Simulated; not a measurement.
# VPd3: results and run times by method

The system is a periodic cell of composition VPd3. A relaxation of cell and atoms at the r²SCAN level (4 atoms, 12×12×12 k mesh) finished in 2.5 min, on 4 threads of an Arm Neoverse V2. Every run below took under ten minutes.

Starting cell: 4 atoms, edges of 3.891, 3.891 and 3.880 Å, angles of 90°, 14.68 Å³ per atom. Relaxations of cell and atoms, run with an electronic-structure code. Further output: populations. Settings: a 12×12×12 k mesh; spin-polarised.

| Method | Basis | Relaxed volume (Å³/atom) | Gap (eV) | Net moment (μB) | Wall time | Hardware |
| --- | --- | --- | --- | --- | --- | --- |
| PBE | PAW, 420 eV | 14.81 | none | 1.27 | 4.9 min | 1 thread, Arm Neoverse V1 |
| r²SCAN | PAW, 500 eV | 14.60 | none | 1.50 | 2.5 min | 4 threads, Arm Neoverse V2 |

No ratio is drawn from the two times, since the runs differ in hardware and settings.

The r²SCAN run was launched with `dft run input.yaml --threads 4 --pin off --max-ram 8192MiB --backend cpu --events-out ev --progress --plain --runs-dir out`.

Times are wall-clock times, each measured once on a host shared with other jobs, which makes it rough. The program was a development build of December 2026, and later builds may differ in speed. With spin, its times can include a search for a lower state. Some runs may not have reached the lowest state. The results hold for the settings shown, and need not be converged.
